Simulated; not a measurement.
# C3H10O3Sn at 10 levels of theory: results, times and hardware

C3H10O3Sn has 17 atoms, and is taken here with a charge of +1 and with spin multiplicity 2. A run at the MP2/def2-QZVPP level (714 basis functions) needed 15 s, on one NVIDIA H100 GPU and 4 threads of an AMD EPYC 7R13 (Zen 3). Every run below took under five minutes.

Neighbour distances include: Sn–O 1.94 Å, Sn–C 2.44 Å, C–C 1.48 Å, O–H 0.97 Å. Single points, run with an electronic-structure code. Settings: unrestricted; core potential. Each run used one NVIDIA H100 GPU and 4 threads of an AMD EPYC 7R13 (Zen 3).

| Method | Basis | Energy (hartree) | Wall time | Notes |
| --- | --- | --- | --- | --- |
| LDA | def2-TZVPP | −557.11942 | 12 s | also forces |
| PBE-D4 | def2-TZVPP | −559.81804 | 14 s | also forces |
| B97M-V | def2-TZVPP | −560.14465 | 16 s | also forces |
| r²SCAN-D4 | def2-TZVPP | −560.11365 | 15 s | also forces |
| B3LYP-D4 | def2-TZVPP | −560.30447 | 12 s | also forces |
| PBE0-D4 | def2-TZVPP | −559.83143 | 8.7 s | also forces |
| ωB97M-V | def2-TZVPP | −560.01399 | 16 s | also forces |
| B2PLYP | def2-TZVPP | −559.73566 | 17 s |  |
| MP2 | def2-QZVPP (714 functions) | −559.14844 | 15 s |  |
| CCSD(T) | def2-TZVPP | −558.91658 | 83 s |  |

No ratio to PBE-D4/def2-TZVPP is drawn for the higher levels, because of different settings or searches for a lower state. A busy host probably lengthened several of these runs.

Each time is the wall time of a single run on a host shared with other jobs, which makes it rough. Other jobs may have used the GPU too. The program was a development build of December 2026, and later builds may differ in speed. Unless noted, its times include a search for a lower state from other starts. The results hold for the settings shown, and need not be converged.
